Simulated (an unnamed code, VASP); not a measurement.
What PBE and HSE06 cost for CaHfO3

The system is a crystal of composition CaHfO3. A run at the HSE06 level (5 atoms, 4×4×4 k mesh) finished in 47 s in the unnamed code, on 2 threads of an Arm Neoverse V1.

Cell: 5 atoms, space group Pm-3m, edges of 4.082 Å, angles of 90°, 13.60 Å³ per atom. Single points with forces, stress and bands on a path, computed with the unnamed code. Settings: no spin polarisation. Hardware for each run: 2 threads of an Arm Neoverse V1.

Method  Basis        k mesh  Gap (eV)  Pressure (GPa)  Wall time  Notes
PBE     PAW, 420 eV  6×6×6   3.74      4.0             1.9 s
r²SCAN  PAW, 500 eV  6×6×6   4.30      0.0             4.5 s
HSE06   PAW, 420 eV  4×4×4   5.33      0.3             47 s       also fields on a grid

No ratio to PBE is drawn for r²SCAN or HSE06, since the runs differ in settings.

Starting cell: 5 atoms, space group Pm-3m, edges of 4.114 Å, angles of 90°, 13.93 Å³ per atom. Relaxations of cell and atoms, computed with VASP 6.6.1. Settings: a 6×6×6 k mesh; no spin polarisation.

Method  Basis                          Relaxed volume (Å³/atom)  Gap (eV)
PBEsol  PAW (Ca_sv, Hf_pv, O), 600 eV  13.40                     3.63
r²SCAN  PAW (Ca_sv, Hf_pv, O), 660 eV  13.45                     4.29

The HSE06 run was launched with:
    dft run input.yaml --threads 2 --pin off --max-ram 2211MiB --backend cpu --events-out ev --progress --plain --runs-dir out

Each time is the wall time of a single run on a host shared with other jobs, which makes it rough. The times of the unnamed code are those of a development build of December 2026. Gaps are read on the k mesh, which can miss the band edges. Results belong to these settings; their convergence is not shown here.
